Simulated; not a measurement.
# The cost of calculations on Ba3SrTe4

The system is a crystal of composition Ba3SrTe4. A run at the r²SCAN level (8 atoms, 4×4×4 k mesh) finished in 21 s, on 2 threads of an Arm Neoverse V2. Every run below took under a minute.

Cell: 8 atoms, space group Pm-3m, edges of 6.987 Å, angles of 90°, 42.63 Å³ per atom. Single points with forces and stress, computed with an electronic-structure code. Settings: a 4×4×4 k mesh; no spin polarisation. Each one ran with 2 threads of an Arm Neoverse V2.

| Method | Basis | Gap (eV) | Pressure (GPa) | Wall time | Notes |
| --- | --- | --- | --- | --- | --- |
| PBE | PAW, 420 eV | 1.68 | 0.0 | 6.7 s |  |
| r²SCAN | PAW, 500 eV | 2.04 | 0.0 | 21 s | also bands on a path |

No ratio is drawn from the two times, since the runs differ in settings.

The r²SCAN run was launched with `dft run input.yaml --threads 2 --pin off --max-ram 3686MiB --backend cpu --events-out ev --progress --plain --runs-dir out`.

Each time is the wall time of a single run on a host shared with other jobs, which makes it rough. The program was a development build of December 2026, and later builds may differ in speed. Gaps are read on the k mesh, which can miss the band edges. The results hold for the settings shown, and need not be converged.
